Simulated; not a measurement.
What PBE and CCSD(T) cost for Si4H12O4ClF

Si4H12O4ClF has 22 atoms, and is taken here as neutral and with spin multiplicity 1. A run at the CCSD(T)/def2-TZVPP level (533 basis functions) needed 41 s, on one NVIDIA H100 GPU and 11 threads of an AMD EPYC 7R13 (Zen 3). Every run below took under a minute.

Neighbour distances include: Si–Cl 2.05 Å, Si–O 1.59 to 1.66 Å, Si–H 1.48 to 1.49 Å, F–H 0.95 Å. No bond of normal length joins Si4H9O3Cl, HF and H2O, which come within 1.59 Å. Single points, run with an electronic-structure code.

Method     Basis                       Energy (hartree)  Correlation energy (hartree)  HOMO–LUMO gap (eV)  Wall time  Hardware                                             Notes
LDA        def2-TZVPP (533 functions)  −2017.73209       –                             –                   2.2 s      1 × NVIDIA H100 + 11 threads, AMD EPYC 7R13 (Zen 3)
PBE-D4     def2-TZVPP (533 functions)  −2025.51014       –                             –                   2.6 s      1 × NVIDIA H100 + 11 threads, AMD EPYC 7R13 (Zen 3)
B97M-V     def2-TZVPP (533 functions)  −2026.18281       –                             –                   2.7 s      1 × NVIDIA H100 + 11 threads, AMD EPYC 7R13 (Zen 3)
r²SCAN-D4  def2-TZVPP (533 functions)  −2026.40860       –                             –                   2.3 s      1 × NVIDIA H100 + 11 threads, AMD EPYC 7R13 (Zen 3)
HF         STO-3G (82 functions)       −1997.55079       –                             –                   0.40 s     11 threads, AMD EPYC 7R13 (Zen 3)
B3LYP-D4   def2-TZVPP (533 functions)  −2026.87351       –                             –                   2.6 s      1 × NVIDIA H100 + 11 threads, AMD EPYC 7R13 (Zen 3)
PBE0-D4    def2-TZVPP (533 functions)  −2025.67433       –                             8.29                2.3 s      1 × NVIDIA H100 + 11 threads, AMD EPYC 7R13 (Zen 3)
ωB97M-V    def2-TZVPP (533 functions)  −2026.49570       –                             –                   3.2 s      1 × NVIDIA H100 + 11 threads, AMD EPYC 7R13 (Zen 3)
B2PLYP     def2-TZVPP (533 functions)  −2025.87269       –                             –                   3.6 s      1 × NVIDIA H100 + 11 threads, AMD EPYC 7R13 (Zen 3)  30 frozen orbitals
MP2        def2-QZVPP (995 functions)  −2023.88594       −2.07480                      –                   5.5 s      1 × NVIDIA H100 + 11 threads, AMD EPYC 7R13 (Zen 3)  30 frozen orbitals
RPA@PBE    def2-TZVPP (533 functions)  −2024.71418       −3.11591                      –                   3.9 s      1 × NVIDIA H100 + 11 threads, AMD EPYC 7R13 (Zen 3)  30 frozen orbitals
CCSD(T)    def2-TZVPP (533 functions)  −2023.80573       −2.06539                      –                   41 s       1 × NVIDIA H100 + 11 threads, AMD EPYC 7R13 (Zen 3)  30 frozen orbitals

No ratio to PBE-D4/def2-TZVPP is drawn for the higher levels, because of different settings or a GPU on a shared host.

The CCSD(T)/def2-TZVPP run was launched with:
    dft run in.yaml --threads 11 --pin off --events-out ev --progress --plain --max-ram 166912MiB --backend cuda --devices 0, --max-vram 75GiB

Each time is the wall time of a single run on a host shared with other jobs, which makes it rough. The program was a development build of December 2026, and later builds may differ in speed. Unless noted, its times include a search for a lower state from other starts. Results belong to these settings; their convergence is not shown here.
